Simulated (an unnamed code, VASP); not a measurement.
Rb3InCl6: results and run times by method

The system is a crystal of composition Rb3InCl6. A relaxation of cell and atoms at the r²SCAN+rVV10 level (10 atoms, 4×4×4 k mesh) took 69 s in the unnamed code, on 4 threads of an Arm Neoverse V1.

Starting cell: 10 atoms, space group I4/mmm, edges of 8.035 Å, angles of 120°, 120° and 90°, 36.68 Å³ per atom. Relaxation of cell and atoms, run with the unnamed code. Settings: plane waves to 500 eV with PAW; a 4×4×4 k mesh; no spin polarisation. r²SCAN+rVV10 took 69 s on 4 threads of an Arm Neoverse V1. Result: relaxed volume 36.56 Å³/atom, gap 3.78 eV.

The cell is the same as at the start above. Single point with forces, stress and fields on a grid, computed with VASP 6.6.1. Settings: plane waves to 500 eV with PAW (Cl, In_d, Rb_sv); a 4×4×4 k mesh; no spin polarisation; PBEsol. Result: gap 3.12 eV, pressure 0.0 GPa.

The r²SCAN+rVV10 run was launched with:
    dft run input.yaml --threads 4 --pin off --max-ram 4608MiB --backend cpu --events-out ev --progress --plain --runs-dir out

Times are wall-clock times, each measured once on a shared host, where other jobs can slow it. The times of the unnamed code are those of a development build of December 2026. Gaps are read on the k mesh, which can miss the band edges. The results hold for the settings shown, and need not be converged.
